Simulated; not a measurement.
C3H6BNO at 3 levels of theory: results, times and hardware

C3H6BNO (SMILES C=C=NBOC) has 12 atoms, and is taken here as neutral and with spin multiplicity 1. A run at the CCSD(T)/def2-SVP level (114 basis functions) needed 15 s, on 2 threads of an Intel Xeon at 2.7 GHz. Every run below took under a minute.

Neighbour distances include: C–O 1.40 Å, C–N 1.20 Å, B–O 1.35 Å, C–C 1.32 Å. Single points, run with an electronic-structure code. Each one ran with 2 threads of an Intel Xeon at 2.7 GHz.

Method   Basis                       Energy (hartree)  Correlation energy (hartree)  Wall time  Notes
MP2      def2-TZVPP (270 functions)  −272.23266        −1.00836                      9.9 s      6 frozen orbitals
CCSD(T)  def2-SVP (114 functions)    −271.80802        −0.89481                      15 s       6 frozen orbitals

No ratio is drawn from the two times, since the runs differ in settings.

Another geometry was used too. Neighbour distances include: C–O 1.40 Å, C–N 1.20 Å, B–O 1.35 Å, C–C 1.30 Å. Single point, computed with an electronic-structure code. Settings: def2-SVP (114 functions); no search from other starts. r²SCAN-D4 took 1.9 s on 2 threads of an Intel Xeon at 2.7 GHz. Result: energy −272.41250 hartree.

The CCSD(T)/def2-SVP run was launched with:
    dft run input.yaml --threads 2 --pin off --max-ram 4350MiB --events-out events.jsonl --progress --plain --runs-dir runs

Each time is the wall time of a single run on a host shared with other jobs, which makes it rough. The program was a development build of December 2026, and later builds may differ in speed. Unless noted, its times include a search for a lower state from other starts. The results hold for the settings shown, and need not be converged.
